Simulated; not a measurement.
# ZrF3 at 2 levels of theory: results, times and hardware

The system is a crystal of composition ZrF3. A run at the r²SCAN level (4 atoms, 10×10×10 k mesh) finished in 46 s, on 1 thread of an Intel Xeon Platinum 8259CL (Cascade Lake). Every run below took under five minutes.

Cell: 4 atoms, space group P2/m, edges of 3.753, 3.578 and 4.267 Å, angles of 90°, 105.7° and 90°, 13.79 Å³ per atom. Single points with forces and stress, run with an electronic-structure code. Settings: a 10×10×10 k mesh; no spin polarisation. Each run used 1 thread of an Intel Xeon Platinum 8259CL (Cascade Lake).
- PBE (plane waves to 420 eV with PAW; also bands on a path, DOS, Bader charges, populations and fields on a grid): 96 s; no gap, pressure 0.0 GPa, largest force 0.001 eV/Å
- r²SCAN (plane waves to 500 eV with PAW): 46 s; no gap, pressure −3.3 GPa, largest force 0.115 eV/Å

No cost ratio is given, since the runs differ in settings.

The r²SCAN run was launched with `dft run input.yaml --threads 1 --pin off --max-ram 2560MiB --backend cpu --events-out ev --progress --plain --runs-dir out`.

Each time is the wall time of a single run on a host shared with other jobs, which makes it rough. The times of the program are those of a development build of December 2026. The results hold for the settings shown, and need not be converged.
